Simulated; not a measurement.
# Timings for C4H3F7: LDA, CCSD(T) and more

C4H3F7 (SMILES FC(F)C(F)(C(F)F)C(F)F) has 14 atoms, and is taken here as neutral and with spin multiplicity 1. A run at the CCSD(T)/def2-TZVPP level (383 basis functions) needed 36 s, on one NVIDIA H100 GPU and 4 threads of an AMD EPYC 7R13 (Zen 3).

Neighbour distances: C–F 1.34 to 1.36 Å, C–C 1.53 to 1.54 Å, C–H 1.09 to 1.10 Å. Single points, computed with an electronic-structure code. Hardware for each run: one NVIDIA H100 GPU and 4 threads of an AMD EPYC 7R13 (Zen 3).

| Method | Basis | Energy (hartree) | Correlation energy (hartree) | HOMO–LUMO gap (eV) | Dipole (D) | Wall time | Notes |
| --- | --- | --- | --- | --- | --- | --- | --- |
| LDA | def2-TZVPP (383 functions) | −847.68625 | – | 7.43 | – | 3.8 s |  |
| BLYP-D4 | def2-TZVPP (383 functions) | −853.39643 | – | 7.68 | – | 3.4 s |  |
| B97M-V | def2-TZVPP (383 functions) | −853.24163 | – | 8.54 | – | 4.0 s |  |
| r²SCAN-D4 | def2-TZVPP (383 functions) | −853.12573 | – | 8.36 | 2.19 | 4.1 s | also forces |
| CAM-B3LYP-D4 | def2-TZVPP (383 functions) | −853.27227 | – | 13.15 | – | 12 s |  |
| HSE06-D4 | def2-TZVPP (383 functions) | −852.62211 | – | 9.73 | – | 5.5 s |  |
| PBE0-D4 | def2-TZVPP (383 functions) | −852.65848 | – | 10.53 | – | 2.8 s |  |
| PBE-QIDH | def2-TZVPP (383 functions) | −852.54248 | – | – | – | 15 s | 11 frozen orbitals |
| MP2 | def2-QZVPP (717 functions) | −852.26486 | −2.58661 | – | – | 16 s | 11 frozen orbitals |
| RPA@PBE | def2-TZVPP (383 functions) | −853.08879 | −3.58692 | – | – | 9.5 s | 11 frozen orbitals |
| CCSD(T) | def2-TZVPP (383 functions) | −852.11937 | −2.47704 | – | – | 36 s | 11 frozen orbitals |

No ratio to LDA/def2-TZVPP is drawn for the higher levels, because of different settings or a GPU on a shared host.

The CCSD(T)/def2-TZVPP run was launched with `dft run in.yaml --threads 4 --pin off --events-out ev --progress --plain --max-ram 66560MiB --backend cuda --devices 0, --max-vram 37GiB`.

Each time is the wall time of a single run on a shared host, where other jobs can slow it. Other jobs may have used the GPU too. The program was a development build of December 2026, and later builds may differ in speed. Unless noted, its times include a search for a lower state from other starts. Results belong to these settings; their convergence is not shown here.
